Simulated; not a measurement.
# What r²SCAN and CCSD(T) cost for C6H6BN

C6H6BN (SMILES C#CC1=CB(N)C=C1) has 14 atoms, and is taken here as neutral and with spin multiplicity 1. A run at the CCSD(T)/def2-SVP level (142 basis functions) needed 41 s, on 2 threads of an Intel Xeon Platinum 8259CL (Cascade Lake). Every run below took under a minute.

Neighbour distances include: C–C 1.22 to 1.52 Å, B–N 1.39 Å, B–C 1.58 to 1.59 Å, N–H 1.01 Å. Single points, computed with an electronic-structure code. Each one ran with 2 threads of an Intel Xeon Platinum 8259CL (Cascade Lake).

| Method | Basis | Energy (hartree) | Correlation energy (hartree) | Wall time | Notes |
| --- | --- | --- | --- | --- | --- |
| MP2 | def2-TZVPP (332 functions) | −311.12305 | −1.22386 | 20 s | 8 frozen orbitals |
| CCSD(T) | def2-SVP (142 functions) | −310.66303 | −1.10714 | 41 s | 8 frozen orbitals |

No cost ratio is given, since the runs differ in settings.

Another geometry was used too. Neighbour distances include: C–C 1.20 to 1.49 Å, B–N 1.38 Å, B–C 1.57 to 1.58 Å, N–H 1.01 Å. Single point, run with an electronic-structure code. Settings: def2-SVP (142 functions); no search from other starts. r²SCAN-D4 took 2.8 s on 2 threads of an Intel Xeon Platinum 8259CL (Cascade Lake). Result: energy −311.37559 hartree, HOMO–LUMO gap 2.48 eV.

The CCSD(T)/def2-SVP run was launched with `dft run input.yaml --threads 2 --pin off --max-ram 5220MiB --events-out events.jsonl --progress --plain --runs-dir runs`.

Times are wall-clock times, each measured once on a shared host, where other jobs can slow it. The times of the program are those of a development build of December 2026. Unless noted, its times include a search for a lower state from other starts. The results hold for the settings shown, and need not be converged.
